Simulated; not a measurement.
# Si2HOF2 at 2 levels of theory: results, times and hardware

Si2HOF2 (SMILES [O-][Si](F)=[SiH]F) has 6 atoms, and is taken here with a charge of −1 and with spin multiplicity 1. A run at the r²SCAN-D4/def2-SVPD level (125 basis functions) finished in 1.1 s, on 2 threads of an Intel Xeon 6975P-C (Granite Rapids). Every run below took under ten seconds.

Neighbour distances: Si–Si 2.21 Å, Si–F 1.69 to 1.70 Å, Si–O 1.53 Å, Si–H 1.52 Å. Single points, run with an electronic-structure code. Each one ran with 2 threads of an Intel Xeon 6975P-C (Granite Rapids).

| Method | Basis | Energy (hartree) | HOMO–LUMO gap (eV) | Wall time | Notes |
| --- | --- | --- | --- | --- | --- |
| r²SCAN-D4 | def2-SVPD (125 functions) | −854.11743 | 2.52 | 1.1 s | no search from other starts |
| HF | STO-3G (34 functions) | −841.50954 | – | 0.12 s |  |

No cost ratio is given, since the runs differ in settings.

The r²SCAN-D4/def2-SVPD run was launched with `dft run input.yaml --threads 2 --pin off --max-ram 4350MiB --events-out events.jsonl --progress --plain --runs-dir runs`.

Each time is the wall time of a single run on a host shared with other jobs, which makes it rough. The program was a development build of December 2026, and later builds may differ in speed. Unless noted, its times include a search for a lower state from other starts. The results hold for the settings shown, and need not be converged.
